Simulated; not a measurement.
Timings for GeSi2H2F: HF and r²SCAN

GeSi2H2F has 6 atoms, and is taken here with a charge of −1 and with spin multiplicity 1. A run at the r²SCAN-D4/def2-SVPD level (125 basis functions) took 2.5 s, on 2 threads of an Intel Xeon Platinum 8259CL (Cascade Lake). Every run below took under ten seconds.

Neighbour distances: Ge–Si 2.40 Å, Ge–F 1.98 Å, Si–Si 2.18 Å, Si–H 1.60 Å. No bond of normal length joins GeSi2HF and H, which come within 2.05 Å. Single points, computed with an electronic-structure code. Each run used 2 threads of an Intel Xeon Platinum 8259CL (Cascade Lake).

Method     Basis                      Energy (hartree)  HOMO–LUMO gap (eV)  Wall time  Notes
r²SCAN-D4  def2-SVPD (125 functions)  −2756.40043       1.09                2.5 s      no search from other starts
HF         STO-3G (43 functions)      −2721.76513       –                   0.58 s

No cost ratio is given, since the runs differ in settings.

The r²SCAN-D4/def2-SVPD run was launched with:
    dft run input.yaml --threads 2 --pin off --max-ram 4350MiB --events-out events.jsonl --progress --plain --runs-dir runs

Times are wall-clock times, each measured once on a shared host, where other jobs can slow it. The times of the program are those of a development build of December 2026. Unless noted, its times include a search for a lower state from other starts. Results belong to these settings; their convergence is not shown here.
